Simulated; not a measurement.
# Timings for La36O55: PBE, HSE06 and more

The system is a supercell of composition La36O55 with a charge of −2 per cell. A run at the HSE06 level (91 atoms, 1×1×1 k mesh) needed 22 s, on one NVIDIA H100 GPU and 4 threads of an AMD EPYC 7R13 (Zen 3). Every run below took under a minute.

Cell: 91 atoms, edges of 11.822, 11.822 and 12.376 Å, angles of 90°, 90° and 120°, 16.46 Å³ per atom. Single points with forces, run with an electronic-structure code. Settings: no spin polarisation. Each one ran with one NVIDIA H100 GPU and 4 threads of an AMD EPYC 7R13 (Zen 3).

| Method | Basis | k mesh | Gap (eV) | Largest force (eV/Å) | Wall time |
| --- | --- | --- | --- | --- | --- |
| PBE | PAW (an earlier set), 420 eV | 1×1×1 shifted | 3.37 | 0.034 | 3.2 s |
| r²SCAN | PAW (an earlier set), 500 eV | 1×1×1 | 3.64 | 0.032 | 2.6 s |
| HSE06 | PAW (an earlier set), 420 eV | 1×1×1 | 4.68 | 0.246 | 22 s |

No ratio to PBE is drawn for r²SCAN or HSE06, since the runs differ in settings.

Times are wall-clock times, each measured once on a host shared with other jobs, which makes it rough. Other jobs may have used the GPU too. The times of the program are those of a development build of December 2026. Gaps lie between the cell's highest filled and lowest empty level on the k mesh. Results belong to these settings; their convergence is not shown here.
